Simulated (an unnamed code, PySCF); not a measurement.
# C4H8ClGeN: results and run times by method

C4H8ClGeN (SMILES CC#[C][Ge]([CH3])([NH2])[Cl]) has 15 atoms, and is taken here as neutral and with spin multiplicity 1. A run at the CCSD(T)/def2-SVP level (160 basis functions) took 59 s in the unnamed code, on 4 threads of an Arm Neoverse V1.

Neighbour distances include: Ge–Cl 2.11 Å, Ge–N 1.83 Å, Ge–C 1.92 to 1.98 Å, C–C 1.21 to 1.45 Å. TDDFT calculations with polarisability, run with PySCF 2.14.0 (with in-house routines). Settings: density fitting. Hardware for each run: 1 thread of an Arm Neoverse V2.
- OLYP (aug-cc-pVDZ, 250 functions; 1 singlet): lowest singlet excitation 4.81 eV, HOMO–LUMO gap 4.76 eV
- PBE0 (def2-SVPD, 229 functions; 6 singlets and 2 triplets): lowest singlet excitation 5.94 eV, HOMO–LUMO gap 7.43 eV

Another geometry was used too. Neighbour distances include: Ge–Cl 2.17 Å, Ge–N 1.83 Å, Ge–C 1.90 to 1.93 Å, C–C 1.22 to 1.45 Å. Single points, run with the unnamed code. Hardware for each run: 4 threads of an Arm Neoverse V1.
- MP2 (def2-TZVPP, 357 functions; 19 frozen orbitals): 12 s; energy −2746.88223 hartree, correlation energy −1.30635 hartree
- CCSD(T) (def2-SVP, 160 functions; 19 frozen orbitals): 59 s; energy −2746.06334 hartree, correlation energy −1.15346 hartree

No cost ratio is given, since the runs differ in settings.

Neighbour distances include: Ge–Cl 2.11 Å, Ge–N 1.83 Å, Ge–C 1.92 to 1.98 Å, C–C 1.21 to 1.45 Å. Single point, run with the unnamed code. Settings: def2-SVP (160 functions); no search from other starts. r²SCAN-D4 took 2.5 s on 4 threads of an Arm Neoverse V1. Result: energy −2748.48868 hartree.

The CCSD(T)/def2-SVP run was launched with `dft run input.yaml --threads 4 --pin off --max-ram 7830MiB --events-out events.jsonl --progress --plain --runs-dir runs`.

Each time is the wall time of a single run on a host shared with other jobs, which makes it rough. The times of the unnamed code are those of a development build of December 2026. Unless noted, its times include a search for a lower state from other starts. Results belong to these settings; their convergence is not shown here.
